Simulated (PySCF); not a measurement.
# As4SeS2: results and run times by method

As4SeS2 has 7 atoms, and is taken here as neutral and with spin multiplicity 1. An NMR calculation at the PBE0/pcSseg-1 level (253 basis functions) took 1.7 min in PySCF, on 1 thread of an Arm Neoverse V1. Every run below took under five minutes.

Neighbour distances: As–Se 2.34 to 2.37 Å, As–As 2.48 to 2.49 Å, As–S 2.22 to 2.24 Å. NMR calculations, computed with PySCF 2.14.0 (with in-house routines). Settings: pcSseg-1 (253 functions); density fitting. Each run used 1 thread of an Arm Neoverse V1.

| Method | HOMO–LUMO gap (eV) | Wall time | Notes |
| --- | --- | --- | --- |
| PBE0 | 4.57 | 1.7 min | also field gradients, a triplet excitation and fields on a grid |
| ωB97X-D | 7.87 | 1.9 min |  |

No ratio is drawn from the two times, since the runs differ in settings.

Times are wall-clock times, each measured once on a host shared with other jobs, which makes it rough. Results belong to these settings; their convergence is not shown here.
